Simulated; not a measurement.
# AlGeNH5OF at 2 levels of theory: results, times and hardware

AlGeNH5OF has 10 atoms, and is taken here as neutral and with spin multiplicity 1. A run at the r²SCAN-D4/def2-SVP level (117 basis functions) finished in 2.5 s, on 2 threads of an Arm Neoverse V1.

Neighbour distances include: Al–Ge 2.63 Å, Ge–F 1.83 Å, Ge–N 2.38 Å, Al–O 1.64 Å. Single points, run with an electronic-structure code. Each run used 2 threads of an Arm Neoverse V1.
- r²SCAN-D4 (def2-SVP, 117 functions; no search from other starts): 2.5 s; energy −2551.70781 hartree
- HF (STO-3G, 47 functions): 0.26 s; energy −2519.30945 hartree

No ratio is drawn from the two times, since the runs differ in settings.

The r²SCAN-D4/def2-SVP run was launched with `dft run input.yaml --threads 2 --pin off --max-ram 4350MiB --events-out events.jsonl --progress --plain --runs-dir runs`.

Each time is the wall time of a single run on a host shared with other jobs, which makes it rough. The times of the program are those of a development build of December 2026. Unless noted, its times include a search for a lower state from other starts. The results hold for the settings shown, and need not be converged.
